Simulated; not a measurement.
# What PBE and HSE06 cost for WZnO4

The system is a crystal of composition WZnO4. A run at the HSE06 level (6 atoms, 4×4×4 k mesh) needed 6.6 min, on 1 thread of an Intel Xeon 6975P-C (Granite Rapids).

Cell: 6 atoms, space group F-43m, edges of 6.078 Å, angles of 60°, 26.46 Å³ per atom. Single points with forces, stress, bands on a path, DOS, populations and fields on a grid, computed with an electronic-structure code. Settings: plane waves to 420 eV with PAW; no spin polarisation. Hardware for each run: 1 thread of an Intel Xeon 6975P-C (Granite Rapids).

| Method | k mesh | Gap (eV) | Pressure (GPa) | Largest force (eV/Å) | Wall time | Notes |
| --- | --- | --- | --- | --- | --- | --- |
| PBE | 6×6×6 | 5.06 | 0.0 | 0.001 | 66 s | also Bader charges |
| HSE06 | 4×4×4 | 6.60 | −2.8 | 0.939 | 6.6 min |  |

No cost ratio is given, since the runs differ in settings.

Starting cell: 6 atoms, space group F-43m, edges of 4.297 Å, angles of 60°, 9.35 Å³ per atom. Relaxation of cell and atoms, computed with an electronic-structure code. Settings: plane waves to 500 eV with PAW; a 6×6×6 k mesh; no spin polarisation. r²SCAN+rVV10 took 17 s on 2 threads of an Arm Neoverse V2. Result: relaxed volume 9.41 Å³/atom, no gap.

The HSE06 run was launched with `dft run input.yaml --threads 1 --pin off --max-ram 2560MiB --backend cpu --events-out ev --progress --plain --runs-dir out`.

Times are wall-clock times, each measured once on a shared host, where other jobs can slow it. The times of the program are those of a development build of December 2026. Gaps are read on the k mesh, which can miss the band edges. Results belong to these settings; their convergence is not shown here.
